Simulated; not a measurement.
# Timings for C3H5BrO: PBE, CCSD(T) and more

C3H5BrO (SMILES OC=CCBr) has 10 atoms, and is taken here as neutral and with spin multiplicity 1. A run at the CCSD(T)/def2-TZVPP level (242 basis functions) took 3.9 min, on 4 threads of an Arm Neoverse V1. Every run below took under five minutes.

Neighbour distances include: C–Br 1.98 Å, C–O 1.35 Å, C–C 1.33 to 1.47 Å, O–H 0.96 Å. Single points, run with an electronic-structure code. Each one ran with 4 threads of an Arm Neoverse V1.

| Method | Basis | Energy (hartree) | Correlation energy (hartree) | HOMO–LUMO gap (eV) | Dipole (D) | Wall time | Notes |
| --- | --- | --- | --- | --- | --- | --- | --- |
| PBE-D4 | def2-TZVPP (242 functions) | −2766.14937 | – | 4.25 | 3.76 | 2.6 s | also forces |
| r²SCAN-D4 | def2-TZVPP (242 functions) | −2766.64151 | – | 4.66 | 3.88 | 5.5 s | also forces |
| B3LYP-D4 | def2-TZVPP (242 functions) | −2766.80905 | – | 5.90 | 3.77 | 5.5 s | also forces |
| PBE0-D4 | def2-TZVPP (242 functions) | −2766.24893 | – | 6.36 | – | 3.2 s |  |
| ωB97X-V | def2-TZVPP (242 functions) | −2766.46626 | – | 10.80 | – | 8.5 s |  |
| B2PLYP | def2-TZVPP (242 functions) | −2766.22332 | – | – | – | 6.0 s | 13 frozen orbitals |
| MP2 | def2-QZVPP (467 functions) | −2765.28174 | −1.37642 | – | – | 27 s | 13 frozen orbitals |
| CCSD(T) | def2-TZVPP (242 functions) | −2764.92561 | −1.07848 | – | – | 3.9 min | 13 frozen orbitals |

On like hardware and at like settings, r²SCAN-D4/def2-TZVPP took about 2.2 times as long as PBE-D4/def2-TZVPP, and B3LYP-D4/def2-TZVPP about 2.2 times. No ratio to PBE-D4/def2-TZVPP is drawn for the other higher levels, since the runs differ in settings.

The CCSD(T)/def2-TZVPP run was launched with `dft run in.yaml --threads 4 --pin off --events-out ev --progress --plain --max-ram 10444MiB`.

Each time is the wall time of a single run on a host shared with other jobs, which makes it rough. The program was a development build of December 2026, and later builds may differ in speed. Unless noted, its times include a search for a lower state from other starts. Results belong to these settings; their convergence is not shown here.
